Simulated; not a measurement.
# Timings for C18H14O6S3: PBE and PBE0

C18H14O6S3 has 41 atoms, and is taken here with a charge of −1 and with spin multiplicity 2. A run at the PBE0-D4/def2-TZVP level (939 basis functions) needed 18 s, on one NVIDIA H100 GPU and 2 threads of an AMD EPYC 7R13 (Zen 3). Every run below took under a minute.

Neighbour distances: C–S 1.73 to 1.75 Å, C–O 1.36 to 1.43 Å, C–C 1.38 to 1.52 Å, C–H 1.09 to 1.11 Å. Single points, run with an electronic-structure code. Settings: def2-TZVP (939 functions); unrestricted; no search from other starts; density fitting. Hardware for each run: one NVIDIA H100 GPU and 2 threads of an AMD EPYC 7R13 (Zen 3).
- PBE-D4 (started from an earlier run): 11 s; energy −2338.90356 hartree
- PBE0-D4: 18 s; energy −2339.02336 hartree

No ratio is drawn from the two times, since the runs differ in settings. The highest filled level lies above zero in at least one run, where the extra charge is then held only by the finite basis.

The PBE0-D4 run was launched with `dft run in.yaml --threads 2 --pin off --events-out ev --progress --plain --max-ram 32768MiB --backend cuda --devices 0, --max-vram 18GiB`.

Times are wall-clock times, each measured once on a shared host, where other jobs can slow it. Other jobs may have used the GPU too. The program was a development build of December 2026, and later builds may differ in speed. Results belong to these settings; their convergence is not shown here.
